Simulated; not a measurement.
# C2H5BSi at 6 levels of theory: results, times and hardware

C2H5BSi has 9 atoms, and is taken here as neutral and with spin multiplicity 1. A run at the CCSD(T)/def2-TZVPP level (205 basis functions) needed 1.7 min, on 2 threads of an Intel Xeon at 2.5 GHz.

Neighbour distances include: Si–C 1.92 Å, C–C 1.36 Å, B–C 1.34 Å, Si–H 1.50 Å. Single points, computed with an electronic-structure code. Settings: def2-TZVPP (205 functions). Each one ran with 2 threads of an Intel Xeon at 2.5 GHz.
- PBE-D4: 5.5 s; energy −393.14147 hartree
- r²SCAN-D4: 8.6 s; energy −393.33745 hartree
- B3LYP-D4: 6.0 s; energy −393.47212 hartree
- PBE0-D4: 6.0 s; energy −393.17025 hartree, HOMO–LUMO gap 2.68 eV
- ωB97M-V: 18 s; energy −393.33750 hartree
- CCSD(T) (8 frozen orbitals): 1.7 min; energy −392.72789 hartree, correlation energy −0.63338 hartree

At the same numerical settings on the same kind of machine, r²SCAN-D4 took about 1.5 times as long as PBE-D4, ωB97M-V about 3.2 times and CCSD(T) about 19 times.

The CCSD(T) run was launched with `dft run in.yaml --threads 2 --pin off --events-out ev --progress --plain --max-ram 4352MiB`.

Times are wall-clock times, each measured once on a shared host, where other jobs can slow it. The program was a development build of December 2026, and later builds may differ in speed. Unless noted, its times include a search for a lower state from other starts. Results belong to these settings; their convergence is not shown here.
